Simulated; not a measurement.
# The cost of calculations on C4H12O2Si

C4H12O2Si (SMILES CCCCO[SiH2]O) has 19 atoms, and is taken here as neutral and with spin multiplicity 1. A run at the r²SCAN-D4/def2-SVP level (162 basis functions) took 2.4 s, on 4 threads of an Arm Neoverse V1. Every run below took under ten seconds.

Neighbour distances include: Si–O 1.62 to 1.63 Å, C–O 1.40 Å, C–C 1.52 to 1.53 Å, Si–H 1.46 Å. Single points, computed with an electronic-structure code. Each one ran with 4 threads of an Arm Neoverse V1.
- r²SCAN-D4 (def2-SVP, 162 functions; no search from other starts): 2.4 s; energy −599.13287 hartree
- HF (STO-3G, 51 functions): 0.20 s; energy −589.94559 hartree

No ratio is drawn from the two times, since the runs differ in settings.

The r²SCAN-D4/def2-SVP run was launched with `dft run input.yaml --threads 4 --pin off --max-ram 7830MiB --events-out events.jsonl --progress --plain --runs-dir runs`.

Times are wall-clock times, each measured once on a host shared with other jobs, which makes it rough. The program was a development build of December 2026, and later builds may differ in speed. Unless noted, its times include a search for a lower state from other starts. Results belong to these settings; their convergence is not shown here.
